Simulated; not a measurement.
# TaSiH3 at 10 levels of theory: results, times and hardware

TaSiH3 has 5 atoms, and is taken here as neutral and with spin multiplicity 5, which need not be its ground state. A run at the CCSDT(Q)/def2-SVP level (65 basis functions) took 27 s, on one NVIDIA H100 GPU and 2 threads of an AMD EPYC 7R13 (Zen 3). Every run below took under five minutes.

Neighbour distances: Ta–Si 2.69 Å, Si–H 1.49 Å. Single points, computed with an electronic-structure code. Settings: def2-SVP (65 functions); core potential.

| Method | Energy (hartree) | Correlation energy (hartree) | Dipole (D) | Wall time | Hardware | Notes |
| --- | --- | --- | --- | --- | --- | --- |
| BLYP | −348.00617 | – | – | 49 s | 1 thread, AMD EPYC 7R13 (Zen 3) | unrestricted |
| PBE | −347.90807 | – | – | 40 s | 1 thread, AMD EPYC 7R13 (Zen 3) | unrestricted |
| r²SCAN | −348.04069 | – | 2.75 | 1.7 min | 1 thread, AMD EPYC 7R13 (Zen 3) | unrestricted; also forces |
| HF | −346.86232 | – | – | 9.5 s | 1 thread, AMD EPYC 7R13 (Zen 3) | unrestricted |
| B3LYP | −348.07946 | – | – | 39 s | 1 thread, AMD EPYC 7R13 (Zen 3) | unrestricted |
| PBE0 | −347.90235 | – | 2.75 | 40 s | 1 thread, AMD EPYC 7R13 (Zen 3) | unrestricted; also forces |
| B2PLYP | −347.70421 | – | – | 54 s | 1 thread, AMD EPYC 7R13 (Zen 3) | 9 frozen orbitals; unrestricted |
| RPA@PBE | −347.19984 | −0.36778 | – | 49 s | 1 thread, AMD EPYC 7R13 (Zen 3) | 9 frozen orbitals; unrestricted |
| CCSD(T) | −347.06015 | −0.20339 | – | 75 s | 1 thread, AMD EPYC 7R13 (Zen 3) | 9 frozen orbitals; restricted open-shell; also forces |
| CCSDT(Q) | −347.06520 | −0.20287 | – | 27 s | 1 × NVIDIA H100 + 2 threads, AMD EPYC 7R13 (Zen 3) | 9 frozen orbitals; unrestricted |

No ratio to PBE is drawn for the higher levels, because of different hardware or settings or searches for a lower state.

The CCSDT(Q) run was launched with `dft run in.yaml --threads 2 --pin off --events-out ev --progress --plain --max-ram 24576MiB --backend cuda --devices 0, --max-vram 18GiB`.

Each time is the wall time of a single run on a shared host, where other jobs can slow it. Other jobs may have used the GPU too. The times of the program are those of a development build of December 2026. Unless noted, its times include a search for a lower state from other starts. The results hold for the settings shown, and need not be converged.
